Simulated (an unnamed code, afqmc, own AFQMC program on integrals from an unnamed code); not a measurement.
# The cost of calculations on SiNH3

SiNH3 has 5 atoms, and is taken here as neutral and with spin multiplicity 3, which need not be its ground state.

Neighbour distances: Si–H 1.44 Å, N–H 1.01 Å. No bond of normal length joins NH2 and SiH, which come within 1.38 Å. The geometry need not be a minimum. Single points, run with the unnamed code.

| Method | Basis | Energy (hartree) | Correlation energy (hartree) | Dipole (D) | Wall time | Hardware | Notes |
| --- | --- | --- | --- | --- | --- | --- | --- |
| PBE | cc-pVDZ (47 functions) | −345.63968 | – | – | 7.0 s | 1 thread, Arm Neoverse V1 | unrestricted |
| r²SCAN | cc-pVDZ (47 functions) | −345.79518 | – | 1.47 | 15 s | 1 thread, Arm Neoverse V1 | unrestricted; also forces |
| HF | cc-pVDZ (47 functions) | −344.95190 | – | – | 1.9 s | 1 thread, Arm Neoverse V1 | unrestricted |
| B3LYP | cc-pVDZ (47 functions) | −345.87539 | – | – | 7.0 s | 1 thread, Arm Neoverse V1 | unrestricted |
| BHLYP | cc-pVDZ (47 functions) | −345.81601 | – | – | 2.7 s | 1 thread, Arm Neoverse V1 | unrestricted |
| HSE06 | cc-pVDZ (47 functions) | −345.65494 | – | – | 8.5 s | 1 thread, Arm Neoverse V1 | unrestricted |
| B2PLYP | cc-pVDZ (47 functions) | −345.66380 | – | – | 6.0 s | 1 thread, Arm Neoverse V1 | 6 frozen orbitals; unrestricted |
| MP2 | cc-pVDZ (47 functions) | −345.19064 | −0.23876 | – | 2.9 s | 1 thread, Arm Neoverse V1 | no frozen orbitals; unrestricted; density fitting; also forces |
| RPA@PBE | cc-pVDZ (47 functions) | −345.37395 | −0.46576 | – | 8.0 s | 1 thread, Arm Neoverse V1 | 6 frozen orbitals; unrestricted |
| SC-NEVPT2(4,4) | cc-pVDZ (47 functions) | −345.19678 | – | – | 3.9 s | 1 thread, Arm Neoverse V1 | frozen core; restricted open-shell |
| CCSD(T) | cc-pVDZ (47 functions) | −345.23405 | −0.28215 | – | 39 s | 1 thread, Arm Neoverse V1 | 6 frozen orbitals; unrestricted; also forces |
| CCSD(T) | def2-QZVPP (217 functions) | −345.35623 | −0.36413 | – | 50 s | 1 × NVIDIA H100 + 1 thread, AMD EPYC 7R13 (Zen 3) | 6 frozen orbitals; unrestricted |
| CCSDT(Q) | cc-pVDZ (47 functions) | −345.23783 | −0.28593 | – | 78 s | 1 thread, Arm Neoverse V1 | 6 frozen orbitals; unrestricted |

No ratio to PBE/cc-pVDZ is drawn for the higher levels, because of different hardware or settings or searches for a lower state. ⟨S²⟩ of the unrestricted determinant reaches 2.22, against 2.00 for a pure spin state. CCSDT(Q)/cc-pVDZ lies 3.78 millihartree below CCSD(T)/cc-pVDZ. The T1 diagnostic reaches 0.081, so coupled cluster is less dependable here than usual.

The geometry is the same as above. Single point, computed with afqmc (an in-house AFQMC program). Settings: cc-pVTZ (106 functions); unrestricted; 12 correlated electrons; integrals made beforehand; AFQMC/CISD (phaseless, with the CISD trial state; statistical error 0.19 millihartree) on one NVIDIA H100 GPU and 2 threads of an AMD EPYC 7R13 (Zen 3). Result: energy −345.32891 hartree.

The AFQMC/CISD/cc-pVTZ run was launched with `afqmc ham --method phaseless --trial cisd --walkers 1000 --populations 20 --least-time 60 --time-step 0.005 --steps-per-block 50 --equilibration-blocks 28 --max-blocks 4000 --target-error 0.00021 --factor-cut 1e-05 --start spin_pure --seed 508 --release-times 0.24,0.51,0.99,1.62,2.4 --release-step 0.03 --release-every 3 --taylor-order 6`.

Times are wall-clock times, each measured once on a host shared with other jobs, which makes it rough. Other jobs may have used the GPU too. The unnamed code was a development build of December 2026, and later builds may differ in speed. Unless noted, its times include a search for a lower state from other starts. The results hold for the settings shown, and need not be converged.
